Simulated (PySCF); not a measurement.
# The cost of calculations on C8H7

C8H7 (SMILES CC#Cc1cc[cH-]c1) has 15 atoms, and is taken here with a charge of −1 and with spin multiplicity 1. A TDDFT calculation at the PBE0/def2-SVPD level (216 basis functions) took 22 s in PySCF, on 1 thread of an AMD EPYC 9R14 (Zen 4).

Neighbour distances: C–C 1.21 to 1.46 Å, C–H 1.08 to 1.10 Å. TDDFT calculations with polarisability, computed with PySCF 2.14.0 (with in-house routines). Settings: density fitting. Each one ran with 1 thread of an AMD EPYC 9R14 (Zen 4).

| Method | Basis | Lowest singlet excitation (eV) | HOMO–LUMO gap (eV) | Wall time | Notes |
| --- | --- | --- | --- | --- | --- |
| KT2 | pcseg-1 (147 functions) | 4.64 | 4.17 | 8.3 s | 1 singlet and 5 triplets; Tamm–Dancoff; continuum solvent, dichloromethane |
| PBE0 | def2-SVPD (216 functions) | 3.26 | 4.03 | 22 s | 6 singlets and 2 triplets; also fields on a grid |

No ratio is drawn from the two times, since the runs differ in settings.

Each time is the wall time of a single run on a host shared with other jobs, which makes it rough. Results belong to these settings; their convergence is not shown here.
